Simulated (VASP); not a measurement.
CuSiI4: results and run times by method

The system is a crystal of composition CuSiI4. A run at the HSE06 level (6 atoms, 2×2×2 k mesh) needed 8.6 min in VASP, with 1 MPI rank on an Intel Xeon Platinum 8375C (Ice Lake).

Cell: 6 atoms, space group I-4, edges of 6.174, 6.174 and 7.256 Å, angles of 64.8°, 64.8° and 90°, 36.82 Å³ per atom. Single point with forces and stress, computed with VASP 6.6.1. Settings: plane waves to 520 eV with PAW (Cu, I, Si); a 2×2×2 k mesh; no spin polarisation. HSE06 took 8.6 min with 1 MPI rank on an Intel Xeon Platinum 8375C (Ice Lake). Result: no gap, pressure 0.6 GPa, largest force 0.353 eV/Å.

The time of HSE06 includes a first step with PBE, which took 34 s.

Another cell: 6 atoms, space group I-4, edges of 6.050, 6.050 and 7.111 Å, angles of 64.8°, 64.8° and 90°, 34.65 Å³ per atom. Single point with forces and stress, run with VASP 6.6.1. Settings: plane waves to 660 eV with PAW (Cu, I, Si); a 6×6×6 k mesh; no spin polarisation. r²SCAN took 20 min with 1 MPI rank on an Intel Xeon. Result: no gap, pressure 2.8 GPa, largest force 0.815 eV/Å.

The forces show that the atoms are well away from equilibrium. The time of r²SCAN includes a first step with PBE, which took 6.4 min.

Each step of the HSE06 run was launched with:
    mpirun -np 1 vasp_std > vasp.out

Times are wall-clock times, each measured once on a shared host, where other jobs can slow it. The 2×2×2 mesh is coarse, and a denser one would cost more. The results hold for the settings shown, and need not be converged.
